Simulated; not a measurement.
# Timings for BH2O2F: PBE, MP2 and more

BH2O2F has 6 atoms, and is taken here with a charge of −1 and with spin multiplicity 2. A run at the MP2/def2-TZVP level (136 basis functions) finished in 1.8 s, on 1 thread of an Intel Xeon 6975P-C (Granite Rapids).

Neighbour distances: B–F 1.38 Å, B–O 1.29 to 1.42 Å, O–H 0.96 Å. No bond of normal length joins BHO2F and H, which come within 1.83 Å. Single points, computed with an electronic-structure code. Settings: def2-TZVP (136 functions); unrestricted. Hardware for each run: 1 thread of an Intel Xeon 6975P-C (Granite Rapids).
- PBE: 1.8 s; energy −276.28155 hartree
- r²SCAN: 3.0 s; energy −276.44631 hartree
- HF: 1.0 s; energy −275.22667 hartree
- B3LYP: 2.3 s; energy −276.58309 hartree
- ωB97M-V: 6.6 s; energy −276.49254 hartree
- MP2 (4 frozen orbitals): 1.8 s; energy −276.06236 hartree, correlation energy −0.83569 hartree

No ratio to PBE is drawn for the higher levels, because of searches for a lower state.

The MP2 run was launched with `dft run run.yaml --threads 1 --pin off --max-ram 3480MiB --events-out events.jsonl --progress --plain --runs-dir runs`.

Each time is the wall time of a single run on a host shared with other jobs, which makes it rough. The times of the program are those of a development build of December 2026. Unless noted, its times include a search for a lower state from other starts. Results belong to these settings; their convergence is not shown here.
